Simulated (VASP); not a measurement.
# The cost of calculations on MnSiSe3

The system is a crystal of composition MnSiSe3. A run at the r²SCAN level (5 atoms, 5×5×5 k mesh) finished in 8.1 min in VASP, with 1 MPI rank on an Intel Xeon Platinum 8488C (Sapphire Rapids). Every run below took under ten minutes.

Cell: 5 atoms, space group Pm-3m, edges of 4.834 Å, angles of 90°, 22.59 Å³ per atom. Single points with bands on a path and populations, run with VASP 6.6.1. Settings: plane waves to 520 eV with PAW (Mn_pv, Se, Si); a 5×5×5 k mesh; spin-polarised. Each one ran with 1 MPI rank on an Intel Xeon Platinum 8488C (Sapphire Rapids).
- LDA: 2.2 min; no gap, pressure −4.2 GPa, net moment 5.19 μB
- PBE: 2.3 min; no gap, pressure 0.1 GPa, net moment 5.28 μB
- TPSS: 7.2 min; no gap, pressure −1.0 GPa, net moment 5.26 μB
- r²SCAN: 8.1 min; no gap, pressure −0.7 GPa, net moment 5.36 μB

No ratio to PBE is drawn for TPSS or r²SCAN, because of possibly different loads on the hosts. A busy host probably lengthened the run of r²SCAN.

The r²SCAN run was launched with `mpirun -np 1 vasp_std > vasp.out`.

Times are wall-clock times, each measured once on a host shared with other jobs, which makes it rough. Results belong to these settings; their convergence is not shown here.
